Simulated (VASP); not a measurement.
# How long does r²SCAN take for Br?

The system is a crystal of composition Br. A run at the r²SCAN level (1 atom, 20×20×20 k mesh) needed 3.0 min in VASP, with 1 MPI rank on an Intel Xeon.

Cell: 1 atom, space group Im-3m, edges of 3.262 Å, angles of 109.5°, 26.71 Å³ per atom. Single points, computed with VASP 6.6.1. Settings: a 20×20×20 k mesh; no spin polarisation. Each one ran with 1 MPI rank on an Intel Xeon.
- LDA (plane waves to 500 eV with PAW (Br)): 15 s; no gap, pressure −4.6 GPa
- PBEsol (plane waves to 500 eV with PAW (Br)): 20 s; no gap, pressure −3.0 GPa
- r²SCAN (plane waves to 550 eV with PAW (Br); also fields on a grid): 3.0 min; no gap, pressure −0.6 GPa

No ratio to LDA is drawn for r²SCAN, since the runs differ in settings. The time of r²SCAN includes a first step with PBE, which took 34 s.

Each step of the r²SCAN run was launched with `mpirun -np 1 vasp_std > vasp.out`.

Each time is the wall time of a single run on a host shared with other jobs, which makes it rough. Results belong to these settings; their convergence is not shown here.
